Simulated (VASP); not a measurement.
# The cost of calculations on NaLaZnS3O12

The system is a periodic cell of composition NaLaZnS3O12. A run at the r²SCAN level (36 atoms, 3×3×3 k mesh) needed 4.2 min in VASP, on one NVIDIA H100 GPU and 4 MPI ranks on an AMD EPYC 7R13 (Zen 3).

Cell: 36 atoms, space group R3c, edges of 9.656 Å, angles of 56.4°, 16.20 Å³ per atom. Single points with forces, stress and field gradients, run with VASP 6.6.1. Settings: plane waves to 520 eV with PAW (La, Na_pv, O, S, Zn); a 3×3×3 k mesh; no spin polarisation.

| Method | Gap (eV) | Pressure (GPa) | Largest force (eV/Å) | Wall time | Hardware |
| --- | --- | --- | --- | --- | --- |
| PBE | 3.62 | 0.4 | 0.229 | 97 s | 1 × NVIDIA H100 + 1 MPI rank, AMD EPYC 7R13 (Zen 3) |
| r²SCAN | 4.34 | −3.2 | 0.683 | 4.2 min | 1 × NVIDIA H100 + 4 MPI ranks, AMD EPYC 7R13 (Zen 3) |

No cost ratio is given, since the runs differ in hardware and settings. The gap is 0.72 eV wider with r²SCAN than with PBE. The time of r²SCAN includes a first step with PBE, which took 94 s. A busy host probably lengthened the run of r²SCAN.

Each step of the r²SCAN run was launched with `mpirun -np 4 vasp_std > vasp.out`.

Times are wall-clock times, each measured once on a host shared with other jobs, which makes it rough. Other jobs may have used the GPU too. Gaps are read on the k mesh, which can miss the band edges. Results belong to these settings; their convergence is not shown here.
